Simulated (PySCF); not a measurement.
C2H6CeN: results and run times by method

C2H6CeN has 10 atoms, and is taken here with a charge of −1 and with spin multiplicity 1. A run at the B3LYP level (102 basis functions) finished in 4.8 s in PySCF, on 2 threads of an Arm Neoverse V2, building on an earlier run. Every run below took under ten seconds.

Neighbour distances: Ce–N 1.84 Å, Ce–C 2.54 to 2.55 Å, C–H 1.11 Å. Single points with forces, computed with PySCF 2.14.0. Settings: Ce lcecp-2-SVP with ECP46, N def2-SVP, C def2-SVP, H def2-SVP (102 functions); density fitting; started from an earlier run. Hardware for each run: 2 threads of an Arm Neoverse V2.

Method     Energy (hartree)  HOMO–LUMO gap (eV)  Wall time
r²SCAN     −172.92643        1.83                7.7 s
B3LYP      −173.01069        2.62                4.8 s
CAM-B3LYP  −172.86242        4.86                6.2 s
ωB97X      −172.93948        6.72                6.3 s

No ratio to r²SCAN is drawn for B3LYP, CAM-B3LYP or ωB97X, because of a start from an earlier run. The highest filled level lies above zero in at least one run, where the extra charge is then held only by the finite basis.

The B3LYP run was launched with:
    OMP_NUM_THREADS=2 python run.py

Times are wall-clock times, each measured once on a host shared with other jobs, which makes it rough. Results belong to these settings; their convergence is not shown here.
